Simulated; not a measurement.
# What r²SCAN and PBE0 cost for C8H10O

C8H10O (SMILES Cc1cc(C)cc(O)c1) has 19 atoms, and is taken here as neutral and with spin multiplicity 3, which need not be its ground state. A run at the PBE0/def2-SVPD level (263 basis functions) took 29 s, on 4 threads of an Arm Neoverse V1. Every run below took under a minute.

Neighbour distances: C–O 1.36 Å, C–C 1.40 to 1.51 Å, O–H 0.98 Å, C–H 1.10 to 1.11 Å. Single point, run with an electronic-structure code. Settings: def2-SVPD (263 functions); unrestricted. PBE0 took 29 s on 4 threads of an Arm Neoverse V1. Result: energy −385.25069 hartree.

Another geometry was used too. Neighbour distances: C–O 1.36 Å, C–C 1.39 to 1.50 Å, O–H 0.96 Å, C–H 1.08 to 1.09 Å. Single point, computed with an electronic-structure code. Settings: def2-SVP (176 functions); unrestricted; no search from other starts. r²SCAN-D4 took 8.4 s on 4 threads of an Arm Neoverse V1. Result: energy −385.45295 hartree.

The PBE0/def2-SVPD run was launched with `dft run input.yaml --threads 4 --pin off --max-ram 8700MiB --events-out events.jsonl --progress --plain --runs-dir runs`.

Times are wall-clock times, each measured once on a shared host, where other jobs can slow it. The times of the program are those of a development build of December 2026. Unless noted, its times include a search for a lower state from other starts. The results hold for the settings shown, and need not be converged.
